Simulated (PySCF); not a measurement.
# The cost of calculations on C6H10O4

C6H10O4 (SMILES O=C(O)CCCCC(=O)O) has 20 atoms, and is taken here as neutral and with spin multiplicity 1. An NMR calculation at the B3LYP/pcSseg-1 level (220 basis functions) needed 69 s in PySCF, on 1 thread of an Intel Xeon at 2.3 GHz. Every run below took under five minutes.

Neighbour distances: C–O 1.20 to 1.34 Å, C–C 1.51 to 1.53 Å, O–H 0.97 Å, C–H 1.09 Å. NMR calculations, run with PySCF 2.14.0 (with in-house routines). Settings: pcSseg-1 (220 functions); density fitting. Each one ran with 1 thread of an Intel Xeon at 2.3 GHz.
- PBE: 90 s; mean C shielding 103.3 ppm, mean H shielding 28.77 ppm, HOMO–LUMO gap 5.56 eV
- B3LYP: 69 s; mean C shielding 101.0 ppm, mean H shielding 28.97 ppm, HOMO–LUMO gap 7.83 eV
- PBE0: 65 s; mean C shielding 107.1 ppm, mean H shielding 28.85 ppm, HOMO–LUMO gap 8.38 eV

No ratio to PBE is drawn for B3LYP or PBE0, because of possibly different loads on the hosts.

Times are wall-clock times, each measured once on a shared host, where other jobs can slow it. Results belong to these settings; their convergence is not shown here.
